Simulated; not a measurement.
The cost of calculations on AlSiNH3F

AlSiNH3F (SMILES N=[SiH][AlH][F]) has 7 atoms, and is taken here as neutral and with spin multiplicity 1. A run at the r²SCAN-D4/def2-SVP level (79 basis functions) took 3.3 s, on 1 thread of an AMD EPYC (Zen 3).

Neighbour distances include: Al–Si 2.43 Å, Al–F 1.65 Å, Si–N 1.62 Å, Si–H 1.49 Å. Single points, run with an electronic-structure code. Each one ran with 1 thread of an AMD EPYC (Zen 3).

Method     Basis                    Energy (hartree)  HOMO–LUMO gap (eV)  Wall time  Notes
r²SCAN-D4  def2-SVP (79 functions)  −687.92344        2.44                3.3 s      no search from other starts
HF         STO-3G (31 functions)    −678.07908        –                   0.45 s

No ratio is drawn from the two times, since the runs differ in settings.

The r²SCAN-D4/def2-SVP run was launched with:
    dft run input.yaml --threads 1 --pin off --max-ram 2610MiB --events-out events.jsonl --progress --plain --runs-dir runs

Each time is the wall time of a single run on a shared host, where other jobs can slow it. The program was a development build of December 2026, and later builds may differ in speed. Unless noted, its times include a search for a lower state from other starts. The results hold for the settings shown, and need not be converged.
